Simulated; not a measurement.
# How long does r²SCAN take for CH6OSi2?

CH6OSi2 has 10 atoms, and is taken here as neutral and with spin multiplicity 1. A run at the r²SCAN-D4/def2-SVP level (94 basis functions) finished in 1.4 s, on 2 threads of an Intel Xeon Platinum 8259CL (Cascade Lake).

Neighbour distances: Si–Si 2.27 Å, Si–O 1.52 Å, Si–H 1.48 to 1.51 Å, C–H 1.08 Å. No bond of normal length joins CH4 and Si2H2O, which come within 2.39 Å. Single points, computed with an electronic-structure code. Each run used 2 threads of an Intel Xeon Platinum 8259CL (Cascade Lake).

| Method | Basis | Energy (hartree) | Wall time | Notes |
| --- | --- | --- | --- | --- |
| r²SCAN-D4 | def2-SVP (94 functions) | −695.44359 | 1.4 s | no search from other starts |
| HF | STO-3G (34 functions) | −685.77584 | 0.20 s |  |

No cost ratio is given, since the runs differ in settings.

The r²SCAN-D4/def2-SVP run was launched with `dft run input.yaml --threads 2 --pin off --max-ram 4350MiB --events-out events.jsonl --progress --plain --runs-dir runs`.

Each time is the wall time of a single run on a host shared with other jobs, which makes it rough. The times of the program are those of a development build of December 2026. Unless noted, its times include a search for a lower state from other starts. The results hold for the settings shown, and need not be converged.
